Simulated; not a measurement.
C2H4InN at 8 levels of theory: results, times and hardware

C2H4InN has 8 atoms, and is taken here with a charge of +1 and with spin multiplicity 2. A run at the CCSD(T)/def2-TZVPP level (199 basis functions) finished in 10 s, on one NVIDIA H100 GPU and 2 threads of an AMD EPYC 7R13 (Zen 3). Every run below took under a minute.

Neighbour distances: In–C 2.13 to 2.15 Å, C–N 1.15 Å, In–H 1.71 Å, C–H 1.09 Å. Single points, computed with an electronic-structure code. Settings: unrestricted; core potential.

Method     Basis                       Energy (hartree)  Correlation energy (hartree)  Wall time  Hardware                                            Notes
PBE-D4     def2-TZVPP (199 functions)  −322.98753        –                             11 s       2 threads, AMD EPYC 7R13 (Zen 3)
r²SCAN-D4  def2-TZVPP (199 functions)  −323.14262        –                             18 s       2 threads, AMD EPYC 7R13 (Zen 3)
B3LYP-D4   def2-TZVPP (199 functions)  −323.22536        –                             13 s       2 threads, AMD EPYC 7R13 (Zen 3)
PBE0-D4    def2-TZVPP (199 functions)  −322.98244        –                             12 s       2 threads, AMD EPYC 7R13 (Zen 3)
ωB97M-V    def2-TZVPP (199 functions)  −323.02920        –                             30 s       2 threads, AMD EPYC 7R13 (Zen 3)
B2PLYP     def2-TZVPP (199 functions)  −322.81771        –                             28 s       2 threads, AMD EPYC 7R13 (Zen 3)                    7 frozen orbitals
MP2        def2-QZVPP (373 functions)  −322.38382        −0.97613                      14 s       1 × NVIDIA H100 + 2 threads, AMD EPYC 7R13 (Zen 3)  7 frozen orbitals
CCSD(T)    def2-TZVPP (199 functions)  −322.21596        −0.81547                      10 s       1 × NVIDIA H100 + 2 threads, AMD EPYC 7R13 (Zen 3)  7 frozen orbitals

No ratio to PBE-D4/def2-TZVPP is drawn for the higher levels, because of different hardware or settings or searches for a lower state.

The CCSD(T)/def2-TZVPP run was launched with:
    dft run in.yaml --threads 2 --pin off --events-out ev --progress --plain --max-ram 32768MiB --backend cuda --devices 0, --max-vram 18GiB

Each time is the wall time of a single run on a shared host, where other jobs can slow it. Other jobs may have used the GPU too. The times of the program are those of a development build of December 2026. Unless noted, its times include a search for a lower state from other starts. Results belong to these settings; their convergence is not shown here.
